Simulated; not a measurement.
# Timings for C5H6BNSi: r²SCAN, CCSD(T) and more

C5H6BNSi (SMILES N#CC1=CBC([SiH3])=C1) has 14 atoms, and is taken here as neutral and with spin multiplicity 1. A run at the CCSD(T)/def2-SVP level (146 basis functions) needed 49 s, on 2 threads of an Arm Neoverse V2.

Neighbour distances include: Si–C 1.87 Å, C–N 1.16 Å, C–C 1.35 to 1.52 Å, B–C 1.59 Å. Single points, computed with an electronic-structure code. Hardware for each run: 2 threads of an Arm Neoverse V2.

| Method | Basis | Energy (hartree) | Correlation energy (hartree) | Wall time | Notes |
| --- | --- | --- | --- | --- | --- |
| MP2 | def2-TZVPP (343 functions) | −562.11074 | −1.16485 | 18 s | 12 frozen orbitals |
| CCSD(T) | def2-SVP (146 functions) | −561.60649 | −1.06412 | 49 s | 12 frozen orbitals |

No ratio is drawn from the two times, since the runs differ in settings.

Another geometry was used too. Neighbour distances include: Si–C 1.88 Å, C–N 1.15 Å, C–C 1.34 to 1.49 Å, B–C 1.57 to 1.58 Å. Single point, computed with an electronic-structure code. Settings: def2-SVP (146 functions); no search from other starts. r²SCAN-D4 took 3.3 s on 2 threads of an Arm Neoverse V2. Result: energy −562.66422 hartree, HOMO–LUMO gap 1.85 eV.

The CCSD(T)/def2-SVP run was launched with `dft run input.yaml --threads 2 --pin off --max-ram 5220MiB --events-out events.jsonl --progress --plain --runs-dir runs`.

Each time is the wall time of a single run on a host shared with other jobs, which makes it rough. The times of the program are those of a development build of December 2026. Unless noted, its times include a search for a lower state from other starts. Results belong to these settings; their convergence is not shown here.
